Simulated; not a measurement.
# What PBE and CCSD(T) cost for SeCl

SeCl has 2 atoms, and is taken here with a charge of +1 and with spin multiplicity 1. A run at the CCSD(T)/def2-QZVPP level (159 basis functions) finished in 14 s, on 1 thread of an Intel Xeon 6975P-C (Granite Rapids). Every run below took under a minute.

Neighbour distances: Se–Cl 2.02 Å. Single points, computed with an electronic-structure code. Settings: def2-QZVPP (159 functions). Each one ran with 1 thread of an Intel Xeon 6975P-C (Granite Rapids).

| Method | Energy (hartree) | Correlation energy (hartree) | Wall time | Notes |
| --- | --- | --- | --- | --- |
| BLYP | −2861.51442 | – | 13 s | unrestricted |
| PBE | −2860.92254 | – | 12 s | unrestricted |
| B97M-V | −2860.89714 | – | 31 s | unrestricted |
| r²SCAN | −2861.41716 | – | 23 s | unrestricted |
| HF | −2859.07971 | – | 11 s | unrestricted |
| B3LYP | −2861.50987 | – | 18 s | unrestricted |
| PBE0 | −2861.02319 | – | 17 s | unrestricted |
| ωB97M-V | −2861.29762 | – | 25 s | unrestricted |
| B2PLYP | −2860.92177 | – | 16 s | 19 frozen orbitals; unrestricted |
| CCSD(T) | −2859.42196 | −0.39508 | 14 s | 19 frozen orbitals |

No ratio to PBE is drawn for the higher levels, because of different settings or searches for a lower state. ⟨S²⟩ of the unrestricted determinant reaches 1.03, against 0.00 for a pure spin state.

The CCSD(T) run was launched with `dft run in.yaml --threads 1 --pin off --events-out ev --progress --plain --max-ram 2393MiB`.

Each time is the wall time of a single run on a shared host, where other jobs can slow it. The program was a development build of December 2026, and later builds may differ in speed. Unless noted, its times include a search for a lower state from other starts. The results hold for the settings shown, and need not be converged.
